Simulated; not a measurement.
How long does r²SCAN take for ScRh2Cd?

The system is a crystal of composition ScRh2Cd. A relaxation of cell and atoms at the r²SCAN level (4 atoms, 12×12×12 k mesh) took 78 s, on 1 thread of an Intel Xeon Platinum 8259CL (Cascade Lake). Every run below took under five minutes.

Starting cell: 4 atoms, space group Fm-3m, edges of 4.528 Å, angles of 60°, 16.42 Å³ per atom. Relaxations of cell and atoms, computed with an electronic-structure code. Settings: a 12×12×12 k mesh; no spin polarisation.

Method  Basis        Relaxed volume (Å³/atom)  Gap (eV)  Wall time  Hardware
PBE     PAW, 420 eV  16.71                     none      44 s       1 thread, Arm Neoverse V1
r²SCAN  PAW, 500 eV  16.29                     none      78 s       1 thread, Intel Xeon Platinum 8259CL (Cascade Lake)

No ratio is drawn from the two times, since the runs differ in hardware and settings.

The r²SCAN run was launched with:
    dft run input.yaml --threads 1 --pin off --max-ram 2560MiB --backend cpu --events-out ev --progress --plain --runs-dir out

Each time is the wall time of a single run on a shared host, where other jobs can slow it. The times of the program are those of a development build of December 2026. The results hold for the settings shown, and need not be converged.
